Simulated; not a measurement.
What PBE and PBE0 cost for NiN2H4

NiN2H4 has 7 atoms, and is taken here with a charge of −1 and with spin multiplicity 2. A run at the PBE0-D4/def2-TZVPD level (158 basis functions) finished in 6.0 s, on 4 threads of an Arm Neoverse V2, building on an earlier run. Every run below took under ten seconds.

Neighbour distances: Ni–N 1.79 Å, N–H 1.01 Å. Single points, computed with an electronic-structure code. Settings: def2-TZVPD (158 functions); unrestricted; no search from other starts; started from an earlier run. Each run used 4 threads of an Arm Neoverse V2.

Method     Energy (hartree)  Wall time
PBE-D4     −1619.99445       1.9 s
r²SCAN-D4  −1620.27377       4.2 s
PBE0-D4    −1619.97276       6.0 s

No ratio to PBE-D4 is drawn for r²SCAN-D4 or PBE0-D4, because of a start from an earlier run. The highest filled level lies above zero in at least one run, where the extra charge is then held only by the finite basis.

The PBE0-D4 run was launched with:
    dft run in.yaml --threads 4 --pin off --events-out ev --progress --plain --max-ram 3916MiB

Times are wall-clock times, each measured once on a shared host, where other jobs can slow it. The program was a development build of December 2026, and later builds may differ in speed. Results belong to these settings; their convergence is not shown here.
